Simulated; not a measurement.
# What PBE and PBE-QIDH cost for Pb2O6

Pb2O6 has 8 atoms, and is taken here as neutral and with spin multiplicity 1. A run at the PBE-QIDH/def2-TZVP level (286 basis functions) took 16 s, on 4 threads of an Arm Neoverse V2, building on an earlier run. Every run below took under a minute.

Neighbour distances: Pb–Pb 3.43 Å, Pb–O 2.12 to 2.61 Å, O–O 1.32 to 1.41 Å. Single points, run with an electronic-structure code. Settings: def2-TZVP (286 functions); no search from other starts; core potential; started from an earlier run. Hardware for each run: 4 threads of an Arm Neoverse V2.

| Method | Energy (hartree) | HOMO–LUMO gap (eV) | Dipole (D) | Wall time | Notes |
| --- | --- | --- | --- | --- | --- |
| PBE-D4 | −836.73746 | 0.49 | 2.10 | 4.5 s | also forces |
| r²SCAN-D4 | −837.04840 | 0.53 | – | 8.0 s |  |
| CAM-B3LYP-D4 | −836.82023 | 3.48 | – | 9.0 s |  |
| PBE0-D4 | −836.56287 | 1.73 | – | 7.5 s |  |
| PBE-QIDH | −836.02921 | – | – | 16 s | 14 frozen orbitals |

No ratio to PBE-D4 is drawn for the higher levels, since the runs differ in settings.

The PBE-QIDH run was launched with `dft run in.yaml --threads 4 --pin off --events-out ev --progress --plain --max-ram 4787MiB`.

Times are wall-clock times, each measured once on a shared host, where other jobs can slow it. The times of the program are those of a development build of December 2026. Results belong to these settings; their convergence is not shown here.
